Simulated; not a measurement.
# C5H13InO at 3 levels of theory: results, times and hardware

C5H13InO has 20 atoms, and is taken here with a charge of +1 and with spin multiplicity 2. A run at the PBE0-D4/def2-TZVP level (314 basis functions) needed 2.5 min, on 4 threads of an Arm Neoverse V2.

Neighbour distances include: In–O 2.05 Å, In–C 2.17 to 2.18 Å, C–O 1.41 Å, C–C 1.53 Å. Single points, run with an electronic-structure code. Settings: def2-TZVP (314 functions); unrestricted; no search from other starts; core potential. Each run used 4 threads of an Arm Neoverse V2.

| Method | Energy (hartree) | Wall time | Notes |
| --- | --- | --- | --- |
| BLYP-D4 | −463.37547 | 19 s | started from an earlier run |
| PBE-D4 | −463.17031 | 19 s | started from an earlier run |
| PBE0-D4 | −463.19284 | 2.5 min |  |

No ratio to PBE-D4 is drawn for PBE0-D4, since the runs differ in settings.

The PBE0-D4 run was launched with `dft run in.yaml --threads 4 --pin off --events-out ev --progress --plain --max-ram 4787MiB`.

Each time is the wall time of a single run on a host shared with other jobs, which makes it rough. The times of the program are those of a development build of December 2026. The results hold for the settings shown, and need not be converged.
